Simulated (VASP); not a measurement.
# How long does r²SCAN take for VS?

The system is a crystal of composition VS. A run at the r²SCAN+U level (2 atoms, 6×6×6 k mesh) finished in 45 s in VASP, with 1 MPI rank on an Intel Xeon Platinum 8488C (Sapphire Rapids). Every run below took under a minute.

Cell: 2 atoms, space group Pm-3m, edges of 3.164 Å, angles of 90°, 15.83 Å³ per atom. Single points with populations and fields on a grid, run with VASP 6.6.1. Settings: a 6×6×6 k mesh; spin-polarised. Hardware for each run: 1 MPI rank on an Intel Xeon Platinum 8488C (Sapphire Rapids).
- PBE+U (plane waves to 500 eV with PAW (S, V_sv); U = 7 eV on V): 13 s; no gap, pressure 5.2 GPa, net moment 2.97 μB
- PBEsol+U (plane waves to 500 eV with PAW (S, V_sv); U = 7 eV on V): 14 s; no gap, pressure 0.6 GPa, net moment 2.97 μB
- r²SCAN+U (plane waves to 550 eV with PAW (S, V_sv); U = 2 eV on V): 45 s; no gap, pressure −3.3 GPa, net moment 3.00 μB

No ratio to PBE+U is drawn for r²SCAN+U, since the runs differ in settings. The time of r²SCAN+U includes a first step with PBE, which took 12 s.

Each step of the r²SCAN+U run was launched with `mpirun -np 1 vasp_std > vasp.out`.

Each time is the wall time of a single run on a host shared with other jobs, which makes it rough. The results hold for the settings shown, and need not be converged.
